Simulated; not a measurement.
# Timings for CH4SSi: HF and r²SCAN

CH4SSi has 7 atoms, and is taken here as neutral and with spin multiplicity 1. A run at the r²SCAN-D4/def2-SVP level (70 basis functions) needed 3.3 s, on 1 thread of an Arm Neoverse V2.

Neighbour distances: Si–C 1.84 Å, S–H 1.33 Å, C–H 1.09 to 1.18 Å. No bond of normal length joins CH3Si and HS, which come within 1.88 Å. Single points, computed with an electronic-structure code. Each one ran with 1 thread of an Arm Neoverse V2.
- r²SCAN-D4 (def2-SVP, 70 functions; no search from other starts): 3.3 s; energy −727.73392 hartree
- HF (STO-3G, 27 functions): 0.14 s; energy −718.26920 hartree

No cost ratio is given, since the runs differ in settings.

The r²SCAN-D4/def2-SVP run was launched with `dft run input.yaml --threads 1 --pin off --max-ram 2610MiB --events-out events.jsonl --progress --plain --runs-dir runs`.

Each time is the wall time of a single run on a shared host, where other jobs can slow it. The times of the program are those of a development build of December 2026. Unless noted, its times include a search for a lower state from other starts. Results belong to these settings; their convergence is not shown here.
